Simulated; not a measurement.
# C2H2F2Te: results and run times by method

C2H2F2Te (SMILES FC1(F)C[Te]1) has 7 atoms, and is taken here as neutral and with spin multiplicity 1. A run at the MP2/def2-TZVPP level (202 basis functions) needed 26 s, on 1 thread of an AMD EPYC (Zen 3). Every run below took under a minute.

Neighbour distances: C–Te 2.27 Å, C–F 1.35 Å, C–C 1.47 Å, C–H 1.10 Å. Single points, run with an electronic-structure code. Settings: core potential. Each run used 1 thread of an AMD EPYC (Zen 3).

| Method | Basis | Energy (hartree) | Correlation energy (hartree) | HOMO–LUMO gap (eV) | Dipole (D) | Wall time | Notes |
| --- | --- | --- | --- | --- | --- | --- | --- |
| PBE0 | def2-TZVPD (231 functions) | −544.93618 | – | 4.44 | 1.76 | 41 s | also forces |
| MP2 | def2-TZVPP (202 functions) | −544.13156 | −1.29363 | – | – | 26 s | 8 frozen orbitals |
| CCSD(T) | def2-SVP (92 functions) | −543.29409 | −0.80929 | – | – | 44 s | 8 frozen orbitals |

No ratio to PBE0/def2-TZVPD is drawn for MP2/def2-TZVPP or CCSD(T)/def2-SVP, since the runs differ in settings.

Another geometry was used too. Neighbour distances: C–Te 2.17 to 2.18 Å, C–F 1.34 Å, C–C 1.45 Å, C–H 1.08 Å. Single point, run with an electronic-structure code. Settings: def2-SVP (92 functions); no search from other starts; core potential. r²SCAN-D4 took 7.2 s on 1 thread of an AMD EPYC (Zen 3). Result: energy −544.83824 hartree.

The MP2/def2-TZVPP run was launched with `dft run input.yaml --threads 1 --pin off --max-ram 2610MiB --events-out events.jsonl --progress --plain --runs-dir runs`.

Each time is the wall time of a single run on a shared host, where other jobs can slow it. The times of the program are those of a development build of December 2026. Unless noted, its times include a search for a lower state from other starts. Results belong to these settings; their convergence is not shown here.
